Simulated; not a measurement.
# VH8O4F2: results and run times by method

VH8O4F2 has 15 atoms, and is taken here with a charge of +1 and with spin multiplicity 3, which need not be its ground state. A run at the RPA@PBE/def2-TZVP level (279 basis functions) needed 33 s, on 4 threads of an Arm Neoverse V2, building on an earlier run. Every run below took under five minutes.

Neighbour distances: V–F 1.80 Å, V–O 2.10 to 2.11 Å, O–H 0.98 Å. Single points, computed with an electronic-structure code. Settings: unrestricted; no search from other starts; started from an earlier run. Hardware for each run: 4 threads of an Arm Neoverse V2.

| Method | Basis | Energy (hartree) | Correlation energy (hartree) | Wall time | Notes |
| --- | --- | --- | --- | --- | --- |
| PBE-D4 | def2-TZVP (279 functions) | −1448.89102 | – | 19 s |  |
| revPBE-D4 | def2-TZVP (279 functions) | −1449.36986 | – | 18 s |  |
| r²SCAN-D4 | def2-TZVP (279 functions) | −1449.37852 | – | 45 s |  |
| HF | def2-TZVP (279 functions) | −1446.14404 | – | 36 s | also forces |
| B3LYP-D4 | 6-31G (97 functions) | −1449.22329 | – | 6.5 s |  |
| PBE0-D4 | def2-TZVP (279 functions) | −1448.90444 | – | 54 s | also forces |
| ωB97M-V | def2-TZVP (279 functions) | −1449.40532 | – | 1.7 min |  |
| B2PLYP | def2-TZVP (279 functions) | −1449.12571 | – | 32 s | 11 frozen orbitals |
| MP2 | def2-TZVP (279 functions) | −1447.98855 | −1.84449 | 21 s | 11 frozen orbitals |
| RPA@PBE | def2-TZVP (279 functions) | −1448.85088 | −2.86683 | 33 s | 11 frozen orbitals |

No ratio to PBE-D4/def2-TZVP is drawn for the higher levels, because of different settings or a start from an earlier run.

The RPA@PBE/def2-TZVP run was launched with `dft run in.yaml --threads 4 --pin off --events-out ev --progress --plain --max-ram 8704MiB`.

Times are wall-clock times, each measured once on a host shared with other jobs, which makes it rough. The program was a development build of December 2026, and later builds may differ in speed. Results belong to these settings; their convergence is not shown here.
